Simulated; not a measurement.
# How long does r²SCAN take for C3H9NaSi?

C3H9NaSi has 14 atoms, and is taken here as neutral and with spin multiplicity 1. A run at the r²SCAN-D4/def2-SVP level (120 basis functions) needed 4.5 s, on 2 threads of an Intel Xeon at 2.5 GHz (Skylake/Cascade Lake). Every run below took under ten seconds.

Neighbour distances include: Si–C 1.88 Å, Na–C 2.32 Å, C–C 1.32 Å, Si–H 1.46 to 1.47 Å. No bond of normal length joins CH3Na and C2H6Si, which come within 2.70 Å. Single points, run with an electronic-structure code. Each run used 2 threads of an Intel Xeon at 2.5 GHz (Skylake/Cascade Lake).

| Method | Basis | Energy (hartree) | Wall time | Notes |
| --- | --- | --- | --- | --- |
| r²SCAN-D4 | def2-SVP (120 functions) | −571.06115 | 4.5 s | no search from other starts |
| HF | STO-3G (42 functions) | −562.78718 | 0.74 s |  |

No ratio is drawn from the two times, since the runs differ in settings.

The r²SCAN-D4/def2-SVP run was launched with `dft run input.yaml --threads 2 --pin off --max-ram 4350MiB --events-out events.jsonl --progress --plain --runs-dir runs`.

Times are wall-clock times, each measured once on a shared host, where other jobs can slow it. The program was a development build of December 2026, and later builds may differ in speed. Unless noted, its times include a search for a lower state from other starts. Results belong to these settings; their convergence is not shown here.
